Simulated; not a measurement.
# How long does r²SCAN take for GeSiPH5O?

GeSiPH5O (SMILES [SiH3][O+]1[PH][GeH-]1) has 9 atoms, and is taken here as neutral and with spin multiplicity 1. A run at the r²SCAN-D4/def2-SVP level (107 basis functions) needed 2.2 s, on 2 threads of an AMD EPYC 7R43 (Zen 3). Every run below took under ten seconds.

Neighbour distances include: Ge–P 2.36 Å, Ge–O 2.26 Å, P–O 1.74 Å, Si–O 1.64 Å. Single points, computed with an electronic-structure code. Each one ran with 2 threads of an AMD EPYC 7R43 (Zen 3).
- r²SCAN-D4 (def2-SVP, 107 functions; no search from other starts): 2.2 s; energy −2785.45303 hartree, HOMO–LUMO gap 3.14 eV
- HF (STO-3G, 46 functions): 0.34 s; energy −2750.97597 hartree

No ratio is drawn from the two times, since the runs differ in settings.

The r²SCAN-D4/def2-SVP run was launched with `dft run input.yaml --threads 2 --pin off --max-ram 4350MiB --events-out events.jsonl --progress --plain --runs-dir runs`.

Times are wall-clock times, each measured once on a shared host, where other jobs can slow it. The program was a development build of December 2026, and later builds may differ in speed. Unless noted, its times include a search for a lower state from other starts. The results hold for the settings shown, and need not be converged.
